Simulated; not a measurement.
# The cost of calculations on PbSO3

The system is a crystal of composition PbSO3. A run at the r²SCAN level (10 atoms, 6×6×6 k mesh) finished in 38 s, on 1 thread of an Intel Xeon Platinum 8488C (Sapphire Rapids). Every run below took under five minutes.

Cell: 10 atoms, space group R3c, edges of 7.169 Å, angles of 45.8°, 17.28 Å³ per atom. Single points with forces and stress, computed with an electronic-structure code. Settings: a 6×6×6 k mesh; no spin polarisation. Each one ran with 1 thread of an Intel Xeon Platinum 8488C (Sapphire Rapids).
- PBE (plane waves to 420 eV with PAW; also bands on a path, DOS, Bader charges, populations and fields on a grid): 3.3 min; gap 2.61 eV, pressure 0.0 GPa, largest force 0.006 eV/Å
- r²SCAN (plane waves to 500 eV with PAW): 38 s; gap 2.99 eV, pressure −3.7 GPa, largest force 0.681 eV/Å

No cost ratio is given, since the runs differ in settings.

Starting cell: 10 atoms, space group R3m, edges of 6.772 Å, angles of 48°, 15.69 Å³ per atom. Relaxation of cell and atoms, computed with an electronic-structure code. Settings: plane waves to 500 eV with PAW; a 6×6×6 k mesh; no spin polarisation. r²SCAN+rVV10 took 2.1 min on 4 threads of an Arm Neoverse V1. Result: relaxed volume 15.37 Å³/atom, gap 2.69 eV.

The r²SCAN run was launched with `dft run input.yaml --threads 1 --pin off --max-ram 2560MiB --backend cpu --events-out ev --progress --plain --runs-dir out`.

Times are wall-clock times, each measured once on a shared host, where other jobs can slow it. The program was a development build of December 2026, and later builds may differ in speed. Gaps are read on the k mesh, which can miss the band edges. The results hold for the settings shown, and need not be converged.
